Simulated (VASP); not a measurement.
# NaCaLaS3O12 at 2 levels of theory: results, times and hardware

The system is a periodic cell of composition NaCaLaS3O12. A run at the r²SCAN level (36 atoms, 3×3×3 k mesh) needed 8.2 min in VASP, on one NVIDIA H100 GPU and 1 MPI rank on an AMD EPYC 7R13 (Zen 3).

Cell: 36 atoms, space group R3c, edges of 9.931 Å, angles of 56.2°, 17.53 Å³ per atom. Single points with forces, stress and field gradients, computed with VASP 6.6.1. Settings: plane waves to 520 eV with PAW (Ca_sv, La, Na_pv, O, S); a 3×3×3 k mesh; no spin polarisation.

| Method | Gap (eV) | Pressure (GPa) | Largest force (eV/Å) | Wall time | Hardware |
| --- | --- | --- | --- | --- | --- |
| PBE | 4.93 | 0.4 | 0.221 | 27 min | 1 MPI rank, Intel Xeon 6975P-C (Granite Rapids) |
| r²SCAN | 5.68 | −2.6 | 0.715 | 8.2 min | 1 × NVIDIA H100 + 1 MPI rank, AMD EPYC 7R13 (Zen 3) |

No cost ratio is given, since the runs differ in hardware. The gap is 0.75 eV wider with r²SCAN than with PBE. The time of r²SCAN includes a first step with PBE, which took 2.8 min.

Each step of the r²SCAN run was launched with `mpirun -np 1 vasp_std > vasp.out`.

Times are wall-clock times, each measured once on a host shared with other jobs, which makes it rough. Other jobs may have used the GPU too. Gaps are read on the k mesh, which can miss the band edges. Results belong to these settings; their convergence is not shown here.
